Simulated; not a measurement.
CH4AlNO: results and run times by method

CH4AlNO (SMILES N[C](=O)[AlH2]) has 8 atoms, and is taken here as neutral and with spin multiplicity 1. A run at the CCSD(T)/def2-TZVPP level (191 basis functions) took 43 s, on 2 threads of an AMD EPYC 7B13 (Zen 3).

Neighbour distances include: Al–C 2.01 Å, C–O 1.22 Å, C–N 1.36 Å, Al–H 1.58 to 1.59 Å. Single points, run with an electronic-structure code. Hardware for each run: 2 threads of an AMD EPYC 7B13 (Zen 3).

Method     Basis                       Energy (hartree)  Correlation energy (hartree)  HOMO–LUMO gap (eV)  Dipole (D)  Wall time  Notes
BLYP-D4    def2-TZVPP (191 functions)  −412.96034        –                             2.41                –           2.1 s
revPBE-D4  def2-TZVPP (191 functions)  −412.89809        –                             2.44                –           2.0 s
B97M-V     def2-TZVPP (191 functions)  −412.89774        –                             2.85                –           7.0 s
r²SCAN-D4  def2-TZVPP (191 functions)  −412.86560        –                             2.88                3.37        3.6 s      also forces
BHLYP-D4   def2-TZVPP (191 functions)  −412.89519        –                             6.75                –           2.5 s
HSE06-D4   def2-TZVPP (191 functions)  −412.66487        –                             3.81                –           2.8 s
PBE0-D4    def2-TZVPP (191 functions)  −412.67956        –                             4.59                –           2.2 s
PBE-QIDH   def2-TZVPP (191 functions)  −412.55874        –                             –                   –           4.5 s      8 frozen orbitals
MP2        def2-QZVPP (361 functions)  −412.23622        −0.72630                      –                   –           15 s       8 frozen orbitals
RPA@PBE    def2-TZVPP (191 functions)  −412.54200        −1.10011                      –                   –           4.2 s      8 frozen orbitals
CCSD(T)    def2-TZVPP (191 functions)  −412.22328        −0.72845                      –                   –           43 s       8 frozen orbitals

On like hardware and at like settings, PBE-QIDH/def2-TZVPP took about 2.2 times as long as BLYP-D4/def2-TZVPP, RPA@PBE/def2-TZVPP about 2.0 times and CCSD(T)/def2-TZVPP about 21 times. No ratio to BLYP-D4/def2-TZVPP is drawn for r²SCAN-D4/def2-TZVPP or MP2/def2-QZVPP, since the runs differ in settings.

The CCSD(T)/def2-TZVPP run was launched with:
    dft run in.yaml --threads 2 --pin off --events-out ev --progress --plain --max-ram 4352MiB

Times are wall-clock times, each measured once on a host shared with other jobs, which makes it rough. The times of the program are those of a development build of December 2026. Unless noted, its times include a search for a lower state from other starts. Results belong to these settings; their convergence is not shown here.
